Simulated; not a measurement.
# What r²SCAN and HSE06 cost for Na3AgO2

The system is a crystal of composition Na3AgO2. A run at the HSE06 level (12 atoms, 2×2×2 k mesh) took 34 s, on 4 threads of an AMD EPYC 9R45 (Zen 5). Every run below took under a minute.

Cell: 12 atoms, space group Ibam, edges of 6.741 Å, angles of 132.4°, 73° and 128.2°, 14.46 Å³ per atom. Single points with forces, stress, DOS, Bader charges, populations and fields on a grid, run with an electronic-structure code. Settings: no spin polarisation. Each one ran with 4 threads of an AMD EPYC 9R45 (Zen 5).
- r²SCAN (plane waves to 500 eV with PAW (an earlier set); 6×6×6 mesh; also bands on a path): 27 s; gap 1.53 eV, pressure −0.1 GPa, largest force 0.010 eV/Å
- HSE06 (plane waves to 420 eV with PAW (an earlier set); 2×2×2 mesh; also bands on a path): 34 s; gap 2.29 eV, pressure 0.6 GPa, largest force 0.103 eV/Å
- PBE0 (plane waves to 420 eV with PAW (an earlier set); 2×2×2 mesh): 22 s; gap 3.00 eV, pressure 0.6 GPa, largest force 0.106 eV/Å

No ratio to r²SCAN is drawn for HSE06 or PBE0, since the runs differ in settings.

Starting cell: 12 atoms, space group Ibam, edges of 6.776 Å, angles of 132.5°, 72.9° and 128.2°, 14.68 Å³ per atom. Relaxation of cell and atoms, computed with an electronic-structure code. Settings: plane waves to 500 eV with PAW (an earlier set); a 2×2×2 k mesh; no spin polarisation. r²SCAN took 7.0 s on 4 threads of an AMD EPYC 9R45 (Zen 5). Result: relaxed volume 14.46 Å³/atom, gap 1.53 eV.

The HSE06 run was launched with `dft run input.yaml --threads 4 --pin off --max-ram 10240MiB --backend cpu --events-out ev --progress --plain --runs-dir out`.

Each time is the wall time of a single run on a host shared with other jobs, which makes it rough. The times of the program are those of a development build of December 2026. Gaps are read on the k mesh, which can miss the band edges. The 2×2×2 mesh is coarse, and a denser one would cost more. The results hold for the settings shown, and need not be converged.
